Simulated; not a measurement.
# How long does r²SCAN take for CH4BeOS?

CH4BeOS (SMILES C[S+]1[BeH-][O]1) has 8 atoms, and is taken here as neutral and with spin multiplicity 1. A run at the r²SCAN-D4/def2-SVP level (75 basis functions) needed 2.1 s, on 1 thread of an Arm Neoverse V1.

Neighbour distances include: S–O 1.62 Å, C–S 1.82 Å, Be–S 2.04 Å, Be–O 1.48 Å. Single points, run with an electronic-structure code. Hardware for each run: 1 thread of an Arm Neoverse V1.

| Method | Basis | Energy (hartree) | Wall time | Notes |
| --- | --- | --- | --- | --- |
| r²SCAN-D4 | def2-SVP (75 functions) | −528.34191 | 2.1 s | no search from other starts |
| HF | STO-3G (28 functions) | −521.22100 | 0.24 s |  |

No cost ratio is given, since the runs differ in settings.

The r²SCAN-D4/def2-SVP run was launched with `dft run input.yaml --threads 1 --pin off --max-ram 2610MiB --events-out events.jsonl --progress --plain --runs-dir runs`.

Each time is the wall time of a single run on a host shared with other jobs, which makes it rough. The times of the program are those of a development build of December 2026. Unless noted, its times include a search for a lower state from other starts. The results hold for the settings shown, and need not be converged.
